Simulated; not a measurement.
# What r²SCAN and CCSD(T) cost for C2HNNa

C2HNNa has 5 atoms, and is taken here as neutral and with spin multiplicity 2. A run at the CCSD(T)/def2-SVP level (62 basis functions) needed 5.4 s, on 1 thread of an Intel Xeon Platinum 8488C (Sapphire Rapids).

Neighbour distances include: Na–N 2.66 Å, Na–C 2.35 to 2.37 Å, C–N 1.20 Å, C–C 1.37 Å. Single points, computed with an electronic-structure code. Settings: unrestricted. Each one ran with 1 thread of an Intel Xeon Platinum 8488C (Sapphire Rapids).

| Method | Basis | Energy (hartree) | Correlation energy (hartree) | Dipole (D) | Wall time | Notes |
| --- | --- | --- | --- | --- | --- | --- |
| PBE0 | def2-TZVPD (155 functions) | −293.57368 | – | 6.69 | 6.6 s | also forces |
| MP2 | def2-TZVPP (139 functions) | −293.25171 | −0.63561 | – | 3.6 s | 4 frozen orbitals |
| CCSD(T) | def2-SVP (62 functions) | −292.83192 | −0.42828 | – | 5.4 s | 4 frozen orbitals |

No ratio to PBE0/def2-TZVPD is drawn for MP2/def2-TZVPP or CCSD(T)/def2-SVP, since the runs differ in settings.

Another geometry was used too. Neighbour distances include: Na–N 2.20 Å, Na–C 2.19 to 2.44 Å, C–N 1.19 Å, C–C 1.32 Å. Single point, run with an electronic-structure code. Settings: def2-SVP (62 functions); unrestricted; no search from other starts. r²SCAN-D4 took 1.7 s on 1 thread of an Intel Xeon Platinum 8488C (Sapphire Rapids). Result: energy −293.51691 hartree.

The CCSD(T)/def2-SVP run was launched with `dft run input.yaml --threads 1 --pin off --max-ram 2610MiB --events-out events.jsonl --progress --plain --runs-dir runs`.

Each time is the wall time of a single run on a host shared with other jobs, which makes it rough. The program was a development build of December 2026, and later builds may differ in speed. Unless noted, its times include a search for a lower state from other starts. Results belong to these settings; their convergence is not shown here.
